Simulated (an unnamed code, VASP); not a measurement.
# What PBE and r²SCAN0 cost for InBi

The system is a crystal of composition InBi. A run at the r²SCAN0 level (4 atoms, 3×3×3 k mesh) needed 35 s in the unnamed code, on 2 threads of an AMD EPYC 7R43 (Zen 3).

Cell: 4 atoms, space group P4/nmm, edges of 4.959, 4.959 and 4.840 Å, angles of 90°, 29.75 Å³ per atom. Single points with forces and stress, run with the unnamed code. Settings: a 3×3×3 k mesh; no spin polarisation.

| Method | Basis | Gap (eV) | Pressure (GPa) | Largest force (eV/Å) | Wall time | Hardware | Notes |
| --- | --- | --- | --- | --- | --- | --- | --- |
| PBE | PAW, 420 eV | none | 1.9 | 0.045 | 3.9 s | 2 threads, AMD EPYC (Zen 3) |  |
| r²SCAN | PAW, 500 eV | none | 0.7 | 0.403 | 4.8 s | 2 threads, AMD EPYC 9R45 (Zen 5) | also bands on a path |
| HF | PAW, 420 eV | none | 4.0 | 1.019 | 43 s | 2 threads, AMD EPYC 7R43 (Zen 3) |  |
| r²SCAN0 | PAW, 500 eV | none | −0.5 | 0.538 | 35 s | 2 threads, AMD EPYC 7R43 (Zen 3) |  |
| r²SCAN50 | PAW, 500 eV | none | −1.6 | 0.668 | 55 s | 2 threads, AMD EPYC 7R43 (Zen 3) |  |
| r²SCANh | PAW, 500 eV | none | 0.2 | 0.468 | 36 s | 2 threads, AMD EPYC 7R43 (Zen 3) |  |

No ratio to PBE is drawn for the higher levels, since the runs differ in hardware and settings.

The starting cell is the same as above. Relaxations of cell and atoms, run with VASP 6.6.1. Settings: plane waves to 600 eV with PAW (Bi_d, In_d); an 8×8×8 k mesh; no spin polarisation. Hardware for each run: 1 MPI rank on an Intel Xeon Platinum 8488C (Sapphire Rapids).

| Method | Relaxed volume (Å³/atom) | Gap (eV) |
| --- | --- | --- |
| LDA | 28.50 | none |
| r²SCAN | 31.59 | none |

The cell relaxes to 31.59 Å³ per atom with r²SCAN, against 28.50 with LDA.

The r²SCAN0 run was launched with `dft run input.yaml --threads 2 --pin off --max-ram 5632MiB --backend cpu --events-out ev --progress --plain --runs-dir out`.

Each time is the wall time of a single run on a shared host, where other jobs can slow it. The times of the unnamed code are those of a development build of December 2026. The results hold for the settings shown, and need not be converged.
